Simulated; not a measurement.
# Timings for Cu4Te2: PBE, RPA@PBE and more

Cu4Te2 has 6 atoms, and is taken here with a charge of +1 and with spin multiplicity 2. A run at the RPA@PBE/def2-TZVP level (280 basis functions) finished in 27 s, on 4 threads of an Intel Xeon 6975P-C (Granite Rapids), building on an earlier run. Every run below took under five minutes.

Neighbour distances: Cu–Te 2.63 Å, Cu–Cu 2.42 Å. Single points, run with an electronic-structure code. Settings: unrestricted. Each run used 4 threads of an Intel Xeon 6975P-C (Granite Rapids).

| Method | Basis | Energy (hartree) | Correlation energy (hartree) | Wall time | Notes |
| --- | --- | --- | --- | --- | --- |
| PBE-D4 | def2-SVP (176 functions) | −7096.19162 | – | 16 s | core potential; started from an earlier run |
| r²SCAN-D4 | def2-SVP (176 functions) | −7097.34746 | – | 10 s | no search from other starts; core potential; started from an earlier run |
| HF | STO-3G (126 functions) | −19576.23630 | – | 62 s | no search from other starts |
| PBE0-D4 | def2-SVP (176 functions) | −7096.22820 | – | 9.0 s | no search from other starts; core potential; started from an earlier run |
| MP2 | def2-TZVP (280 functions) | −7092.35960 | −2.66058 | 31 s | 44 frozen orbitals; no search from other starts; core potential; started from an earlier run |
| RPA@PBE | def2-TZVP (280 functions) | −7092.73493 | −3.29704 | 27 s | 44 frozen orbitals; no search from other starts; core potential; started from an earlier run |

No ratio to PBE-D4/def2-SVP is drawn for the higher levels, since the runs differ in settings. ⟨S²⟩ of the unrestricted determinant reaches 6.49, against 0.75 for a pure spin state.

The RPA@PBE/def2-TZVP run was launched with `dft run in.yaml --threads 4 --pin off --events-out ev --progress --plain --max-ram 4787MiB`.

Each time is the wall time of a single run on a shared host, where other jobs can slow it. The program was a development build of December 2026, and later builds may differ in speed. Unless noted, its times include a search for a lower state from other starts. The results hold for the settings shown, and need not be converged.
